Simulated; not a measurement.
# Si3PH3 at 2 levels of theory: results, times and hardware

Si3PH3 (SMILES [SiH]1=[Si]2[SiH2]P12) has 7 atoms, and is taken here as neutral and with spin multiplicity 1. A run at the r²SCAN-D4/def2-SVP level (87 basis functions) needed 3.3 s, on 1 thread of an Arm Neoverse V2. Every run below took under ten seconds.

Neighbour distances: Si–P 2.24 to 2.44 Å, Si–Si 2.31 to 2.34 Å, Si–H 1.48 to 1.50 Å. Single points, computed with an electronic-structure code. Hardware for each run: 1 thread of an Arm Neoverse V2.
- r²SCAN-D4 (def2-SVP, 87 functions; no search from other starts): 3.3 s; energy −1211.03378 hartree, HOMO–LUMO gap 1.01 eV
- HF (STO-3G, 39 functions): 0.22 s; energy −1195.24252 hartree

No ratio is drawn from the two times, since the runs differ in settings.

The r²SCAN-D4/def2-SVP run was launched with `dft run input.yaml --threads 1 --pin off --max-ram 2610MiB --events-out events.jsonl --progress --plain --runs-dir runs`.

Each time is the wall time of a single run on a host shared with other jobs, which makes it rough. The times of the program are those of a development build of December 2026. Unless noted, its times include a search for a lower state from other starts. The results hold for the settings shown, and need not be converged.
